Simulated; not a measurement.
What PBE and CCSDT(Q) cost for BGeH4

BGeH4 has 6 atoms, and is taken here with a charge of +1 and with spin multiplicity 3, which need not be its ground state. A run at the CCSDT(Q)/cc-pVDZ level (61 basis functions) took 46 s, on 1 thread of an AMD EPYC 7R43 (Zen 3).

Neighbour distances: B–Ge 1.97 Å, Ge–H 1.54 Å, B–H 1.19 Å. Single points, computed with an electronic-structure code. Hardware for each run: 1 thread of an AMD EPYC 7R43 (Zen 3).

Method            Basis                   Energy (hartree)  Correlation energy (hartree)  Wall time  Notes
BLYP              cc-pVDZ (61 functions)  −2103.78969       –                             4.2 s      unrestricted
PBE               cc-pVDZ (61 functions)  −2103.38745       –                             3.8 s      unrestricted
r²SCAN            cc-pVDZ (61 functions)  −2103.72210       –                             9.0 s      unrestricted; also forces
HF                cc-pVDZ (61 functions)  −2101.90892       –                             1.8 s      unrestricted
B3LYP             cc-pVDZ (61 functions)  −2103.80478       –                             4.4 s      unrestricted
ωB97M-V           cc-pVDZ (61 functions)  −2103.59829       –                             24 s       unrestricted; also forces
ωB97X-V           cc-pVDZ (61 functions)  −2103.54500       –                             16 s       unrestricted
B2PLYP            cc-pVDZ (61 functions)  −2103.28967       –                             8.5 s      15 frozen orbitals; unrestricted
MP2               STO-3G (27 functions)   −2078.12623       −0.06860                      0.54 s     no frozen orbitals; unrestricted; also forces
RPA@PBE           cc-pVDZ (61 functions)  −2102.21807       −0.34359                      6.5 s      15 frozen orbitals; unrestricted
SC-NEVPT2(10,10)  cc-pVDZ (61 functions)  −2102.06243       –                             17 s       frozen core; restricted open-shell
CCSD(T)           cc-pVDZ (61 functions)  −2102.10285       −0.19393                      12 s       15 frozen orbitals; unrestricted; also forces
CCSDT(Q)          cc-pVDZ (61 functions)  −2102.10449       −0.19557                      46 s       15 frozen orbitals; unrestricted

No ratio to PBE/cc-pVDZ is drawn for the higher levels, because of different settings or searches for a lower state. CCSDT(Q)/cc-pVDZ lies 1.64 millihartree below CCSD(T)/cc-pVDZ.

The CCSDT(Q)/cc-pVDZ run was launched with:
    dft run in.yaml --threads 1 --pin off --events-out ev --progress --plain --max-ram 2393MiB

Each time is the wall time of a single run on a shared host, where other jobs can slow it. The times of the program are those of a development build of December 2026. Unless noted, its times include a search for a lower state from other starts. The results hold for the settings shown, and need not be converged.
